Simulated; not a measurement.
# The cost of calculations on SiP2H2F

SiP2H2F (SMILES F[SiH]1[P]P1) has 6 atoms, and is taken here as neutral and with spin multiplicity 2. A run at the CCSD(T)/def2-SVP level (78 basis functions) took 9.9 s, on 1 thread of an Intel Xeon 6975P-C (Granite Rapids). Every run below took under a minute.

Neighbour distances include: P–P 2.26 Å, Si–P 2.20 to 2.21 Å, Si–F 1.63 Å, P–H 1.43 Å. Single points, computed with an electronic-structure code. Settings: unrestricted. Each one ran with 1 thread of an Intel Xeon 6975P-C (Granite Rapids).

| Method | Basis | Energy (hartree) | Correlation energy (hartree) | Dipole (D) | Wall time | Notes |
| --- | --- | --- | --- | --- | --- | --- |
| PBE0 | def2-TZVPD (187 functions) | −1072.88348 | – | 0.69 | 19 s | also forces |
| MP2 | def2-TZVPP (185 functions) | −1071.76539 | −0.63531 | – | 7.8 s | 16 frozen orbitals |
| CCSD(T) | def2-SVP (78 functions) | −1071.19685 | −0.54322 | – | 9.9 s | 16 frozen orbitals |

No ratio to PBE0/def2-TZVPD is drawn for MP2/def2-TZVPP or CCSD(T)/def2-SVP, since the runs differ in settings.

Another geometry was used too. Neighbour distances include: P–P 2.20 Å, Si–P 2.21 to 2.23 Å, Si–F 1.62 Å, P–H 1.40 Å. Single point, run with an electronic-structure code. Settings: def2-SVP (78 functions); unrestricted; no search from other starts. r²SCAN-D4 took 2.0 s on 1 thread of an Intel Xeon 6975P-C (Granite Rapids). Result: energy −1072.76730 hartree.

The CCSD(T)/def2-SVP run was launched with `dft run input.yaml --threads 1 --pin off --max-ram 2610MiB --events-out events.jsonl --progress --plain --runs-dir runs`.

Times are wall-clock times, each measured once on a shared host, where other jobs can slow it. The program was a development build of December 2026, and later builds may differ in speed. Unless noted, its times include a search for a lower state from other starts. The results hold for the settings shown, and need not be converged.
